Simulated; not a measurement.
# C2HGaSi at 2 levels of theory: results, times and hardware

C2HGaSi (SMILES C1=[C]2[Ga+][Si-]12) has 5 atoms, and is taken here as neutral and with spin multiplicity 1. A run at the r²SCAN-D4/def2-SVP level (83 basis functions) needed 2.6 s, on 1 thread of an Arm Neoverse V1. Every run below took under ten seconds.

Neighbour distances include: Ga–Si 2.75 Å, Ga–C 2.13 Å, Si–C 1.90 to 2.05 Å, C–C 1.31 Å. Single points, run with an electronic-structure code. Each one ran with 1 thread of an Arm Neoverse V1.

| Method | Basis | Energy (hartree) | Wall time | Notes |
| --- | --- | --- | --- | --- |
| r²SCAN-D4 | def2-SVP (83 functions) | −2290.58146 | 2.6 s | no search from other starts |
| HF | STO-3G (38 functions) | −2261.68414 | 1.6 s |  |

No ratio is drawn from the two times, since the runs differ in settings.

The r²SCAN-D4/def2-SVP run was launched with `dft run input.yaml --threads 1 --pin off --max-ram 2610MiB --events-out events.jsonl --progress --plain --runs-dir runs`.

Times are wall-clock times, each measured once on a shared host, where other jobs can slow it. The program was a development build of December 2026, and later builds may differ in speed. Unless noted, its times include a search for a lower state from other starts. The results hold for the settings shown, and need not be converged.
